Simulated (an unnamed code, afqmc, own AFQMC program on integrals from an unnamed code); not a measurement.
Timings for CBSi: PBE, CCSD(T) and more

CBSi has 3 atoms, and is taken here as neutral and with spin multiplicity 2. A run at the CCSD(T)/def2-QZVPP level (184 basis functions) took 6.6 min in the unnamed code, on 1 thread of an Arm Neoverse V1.

Neighbour distances: Si–C 1.68 Å, B–C 1.37 Å. Single points, run with the unnamed code.

Method         Basis                       Energy (hartree)  Correlation energy (hartree)  Wall time  Hardware                                            Notes
LDA            cc-pVDZ (46 functions)      −350.46434        –                             0.57 s     1 thread, Arm Neoverse V1                           unrestricted
PBE            cc-pVDZ (46 functions)      −352.02687        –                             1.1 s      1 thread, Arm Neoverse V1                           unrestricted
r²SCAN         cc-pVDZ (46 functions)      −352.19684        –                             3.2 s      1 thread, Arm Neoverse V1                           unrestricted
HF             cc-pVDZ (46 functions)      −351.32259        –                             0.93 s     1 thread, Arm Neoverse V1                           unrestricted
B3LYP          cc-pVDZ (46 functions)      −352.28417        –                             1.5 s      1 thread, Arm Neoverse V1                           unrestricted
PBE0           cc-pVDZ (46 functions)      −352.05358        –                             1.7 s      1 thread, Arm Neoverse V1                           unrestricted
ωB97M-V        cc-pVDZ (46 functions)      −352.22115        –                             6.0 s      1 thread, Arm Neoverse V1                           unrestricted
B2PLYP         cc-pVDZ (46 functions)      −352.07250        –                             3.8 s      1 thread, Arm Neoverse V1                           7 frozen orbitals; unrestricted
RPA@PBE        cc-pVDZ (46 functions)      −351.73098        −0.43739                      1.7 s      1 thread, Arm Neoverse V1                           7 frozen orbitals; unrestricted
MRCISD+Q(9,9)  cc-pVDZ (46 functions)      −351.61115        –                             22 s       1 thread, Arm Neoverse V1                           frozen core; restricted open-shell
CCSD(T)        def2-TZVPP (104 functions)  −351.68294        −0.33719                      36 s       1 thread, Arm Neoverse V1                           7 frozen orbitals; unrestricted
CCSD(T)        def2-TZVPP (104 functions)  −351.68294        −0.33719                      19 s       1 × NVIDIA H100 + 2 threads, AMD EPYC 7R13 (Zen 3)  7 frozen orbitals; unrestricted
CCSD(T)        def2-QZVPP (184 functions)  −351.71036        −0.35426                      6.6 min    1 thread, Arm Neoverse V1                           7 frozen orbitals; unrestricted
CCSDT(Q)       cc-pVDZ (46 functions)      −351.61354        −0.29094                      39 s       1 thread, Arm Neoverse V1                           7 frozen orbitals; unrestricted

No ratio to PBE/cc-pVDZ is drawn for the higher levels, because of different hardware or settings or searches for a lower state. ⟨S²⟩ of the unrestricted determinant reaches 1.05, against 0.75 for a pure spin state. The T1 diagnostic reaches 0.061, so coupled cluster is less dependable here than usual.

The geometry is the same as above. Single point, run with afqmc (an in-house AFQMC program). Settings: cc-pVDZ (46 functions); unrestricted; 11 correlated electrons; integrals made beforehand. AFQMC/HF (phaseless, with the HF trial state; statistical error 2.68 millihartree) result: energy −351.61045 hartree.

Another geometry was used too. Neighbour distances: Si–C 1.67 Å, B–C 1.39 Å. The geometry need not be a minimum. Single points, run with the unnamed code. Each run used 1 thread of an Arm Neoverse V1.

Method   Basis                   Energy (hartree)  Wall time  Notes
PBE      cc-pVDZ (46 functions)  −352.02702        1.3 s      unrestricted
full CI  STO-3G (19 functions)   −347.32388        5.5 s      7 frozen orbitals; restricted open-shell

No cost ratio is given, since the runs differ in settings.

Another geometry was used too. Neighbour distances: Si–C 1.64 Å, B–C 1.36 Å. The geometry need not be a minimum. Single points, computed with the unnamed code. Settings: cc-pVDZ (46 functions). Each one ran with 1 thread of an Arm Neoverse V1.

Method  Energy (hartree)  Correlation energy (hartree)  Wall time  Notes
PBE     −352.02312        –                             1.1 s      unrestricted
MP2     −351.56711        −0.25249                      2.3 s      7 frozen orbitals; restricted open-shell; also forces

No ratio is drawn from the two times, since the runs differ in settings.

The CCSD(T)/def2-QZVPP run was launched with:
    dft run in.yaml --threads 1 --pin off --events-out ev --progress --plain --max-ram 1843MiB

Each time is the wall time of a single run on a shared host, where other jobs can slow it. Other jobs may have used the GPU too. The times of the unnamed code are those of a development build of December 2026. Unless noted, its times include a search for a lower state from other starts. Results belong to these settings; their convergence is not shown here.
